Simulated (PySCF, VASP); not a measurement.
# How long does G₀W₀@PBE0 take for AlH2SeF?

The system is AlH2SeF in a periodic box. A run at the G₀W₀@PBE0 level (5 atoms, 1×1×1 k mesh) needed 27 s in PySCF, on 2 threads of an Intel Xeon at 2.7 GHz, building on an earlier run.

Cell: 5 atoms, edges of 12.000, 13.000 and 13.000 Å, angles of 90°. Single points, run with PySCF 2.14.0. Settings: Gaussian basis 6-31g* (all-electron); a 1×1×1 k mesh; no spin polarisation; integrals read from an earlier run. Each one ran with 2 threads of an Intel Xeon at 2.7 GHz.
- RPA@PBE (15 frozen bands; time includes a second solve with a finite-size correction): 36 s; correlation energy −3.839 eV/atom
- G₀W₀@PBE0 (15 frozen bands): 27 s; gap 10.14 eV

No cost ratio is given, because of a start from an earlier run. The 10.14 eV of G₀W₀@PBE0 is a quasiparticle gap; its starting point has 6.61 eV.

The cell is the same as above. Single points with forces and stress, computed with VASP 6.6.1. Settings: a 1×1×1 k mesh; no spin polarisation. Each one ran with 1 MPI rank on an Intel Xeon Platinum 8375C (Ice Lake).
- PBE (plane waves to 520 eV with PAW (Al, F, H, Se)): gap 4.67 eV, largest force 0.582 eV/Å
- B3LYP-D3(BJ) (plane waves to 400 eV with PAW (Al, F_s, H_s, Se)): gap 6.06 eV, largest force 0.563 eV/Å

The forces show that the atoms are well away from equilibrium.

The G₀W₀@PBE0 run was launched with `OMP_NUM_THREADS=2 python -u run.py > log`.

Each time is the wall time of a single run on a host shared with other jobs, which makes it rough. Gaps lie between the cell's highest filled and lowest empty level on the k mesh. Results belong to these settings; their convergence is not shown here.
